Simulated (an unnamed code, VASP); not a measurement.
# RaSe at 3 levels of theory: results, times and hardware

The system is a crystal of composition RaSe. A run at the HSE06 level (2 atoms, 4×4×4 k mesh) took 5.0 min in VASP, with 1 MPI rank on an Intel Xeon.

Cell: 2 atoms, space group Pm-3m, edges of 4.093 Å, angles of 90°, 34.29 Å³ per atom. Single points, run with VASP 6.6.1. Settings: no spin polarisation. Each one ran with 1 MPI rank on an Intel Xeon.

| Method | Basis | k mesh | Gap (eV) | Pressure (GPa) | Wall time | Notes |
| --- | --- | --- | --- | --- | --- | --- |
| PBE | PAW (Ra_sv, Se), 500 eV | 8×8×8 | 1.71 | 0.0 | 18 s |  |
| r²SCAN | PAW (Ra_sv, Se), 550 eV | 8×8×8 | 2.12 | −0.3 | 72 s |  |
| HSE06 | PAW (Ra_sv, Se), 400 eV | 4×4×4 | 2.52 | −0.8 | 5.0 min | also fields on a grid |

No ratio to PBE is drawn for r²SCAN or HSE06, since the runs differ in settings. The times of r²SCAN and HSE06 include a first step with PBE, which took 20 s and 8.8 s.

Another cell: 2 atoms, space group Pm-3m, edges of 4.095 Å, angles of 90°, 34.34 Å³ per atom. Single points with forces and stress, computed with the unnamed code. Settings: plane waves to 600 eV with PAW; no spin polarisation.

| Method | k mesh | Gap (eV) | Pressure (GPa) |
| --- | --- | --- | --- |
| PBE | 4×4×4 | 1.70 | 0.0 |
| r²SCAN | 6×6×6 | 2.12 | −0.3 |
| HSE06 | 4×4×4 | 2.51 | −0.7 |

No ratio to PBE is drawn for r²SCAN or HSE06, because of different hardware or settings or a very short run. From PBE to HSE06 the gap goes from 1.70 to 2.51 eV.

Each step of the HSE06 (VASP) run was launched with `mpirun -np 1 vasp_std > vasp.out`.

Each time is the wall time of a single run on a host shared with other jobs, which makes it rough. The unnamed code was a development build of December 2026. Gaps are read on the k mesh, which can miss the band edges. Results belong to these settings; their convergence is not shown here.
